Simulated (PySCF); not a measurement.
# C4H7O2 at 5 levels of theory: results, times and hardware

C4H7O2 (SMILES [OH+]=C1CCCO1) has 13 atoms, and is taken here with a charge of +1 and with spin multiplicity 1. A run at the PBE0-D3(BJ)/def2-TZVP level (228 basis functions) took 12 s in PySCF, on 1 thread of an Arm Neoverse V1. Every run below took under a minute.

Neighbour distances: C–O 1.27 to 1.48 Å, C–C 1.48 to 1.53 Å, O–H 0.98 Å, C–H 1.10 to 1.11 Å. Single points, run with PySCF 2.14.0 (with in-house routines). Settings: density fitting. Hardware for each run: 1 thread of an Arm Neoverse V1.

| Method | Basis | Energy (hartree) | HOMO–LUMO gap (eV) | Wall time |
| --- | --- | --- | --- | --- |
| TPSS-D3(BJ) | def2-TZVP (228 functions) | −307.00751 | 5.84 | 38 s |
| r²SCAN-D3(BJ) | def2-SV(P) (98 functions) | −306.40799 | 6.06 | 10 s |
| HF | def2-TZVP (228 functions) | −305.16640 | 16.21 | 3.7 s |
| PBE0-D3(BJ) | def2-TZVP (228 functions) | −306.61309 | 8.05 | 12 s |
| TPSSh-D3(BJ) | def2-TZVP (228 functions) | −306.97362 | 6.83 | 26 s |

On like hardware and at like settings, TPSSh-D3(BJ)/def2-TZVP took about 0.68 times as long as TPSS-D3(BJ)/def2-TZVP. A ratio under one can come from fewer iterations or a quieter host. No ratio to TPSS-D3(BJ)/def2-TZVP is drawn for PBE0-D3(BJ)/def2-TZVP, since the runs differ in settings.

Each time is the wall time of a single run on a host shared with other jobs, which makes it rough. Results belong to these settings; their convergence is not shown here.
